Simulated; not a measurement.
# The cost of calculations on C2H9NOSi2

C2H9NOSi2 (SMILES C[SiH2]N([SiH3])C=O) has 15 atoms, and is taken here as neutral and with spin multiplicity 1. A run at the CCSD(T)/def2-SVP level (137 basis functions) needed 11 s, on 2 threads of an Intel Xeon 6975P-C (Granite Rapids). Every run below took under a minute.

Neighbour distances include: Si–N 1.78 to 1.81 Å, Si–C 1.87 Å, C–O 1.21 Å, C–N 1.38 Å. Single points, run with an electronic-structure code. Hardware for each run: 2 threads of an Intel Xeon 6975P-C (Granite Rapids).
- PBE0 (def2-SVPD, 203 functions; also forces): 5.7 s; energy −789.83419 hartree, HOMO–LUMO gap 7.65 eV, dipole 2.57 D
- MP2 (def2-TZVPP, 334 functions; 14 frozen orbitals): 9.3 s; energy −789.35210 hartree, correlation energy −1.02394 hartree
- CCSD(T) (def2-SVP, 137 functions; 14 frozen orbitals): 11 s; energy −788.79175 hartree, correlation energy −0.91548 hartree

No ratio to PBE0/def2-SVPD is drawn for MP2/def2-TZVPP or CCSD(T)/def2-SVP, since the runs differ in settings.

Another geometry was used too. Neighbour distances include: Si–N 1.75 to 1.78 Å, Si–C 1.89 Å, C–O 1.22 Å, C–N 1.33 Å. Single point, computed with an electronic-structure code. Settings: def2-SVP (137 functions); no search from other starts. r²SCAN-D4 took 1.7 s on 2 threads of an Intel Xeon 6975P-C (Granite Rapids). Result: energy −790.12959 hartree, HOMO–LUMO gap 5.92 eV.

The CCSD(T)/def2-SVP run was launched with `dft run input.yaml --threads 2 --pin off --max-ram 5220MiB --events-out events.jsonl --progress --plain --runs-dir runs`.

Times are wall-clock times, each measured once on a shared host, where other jobs can slow it. The times of the program are those of a development build of December 2026. Unless noted, its times include a search for a lower state from other starts. The results hold for the settings shown, and need not be converged.
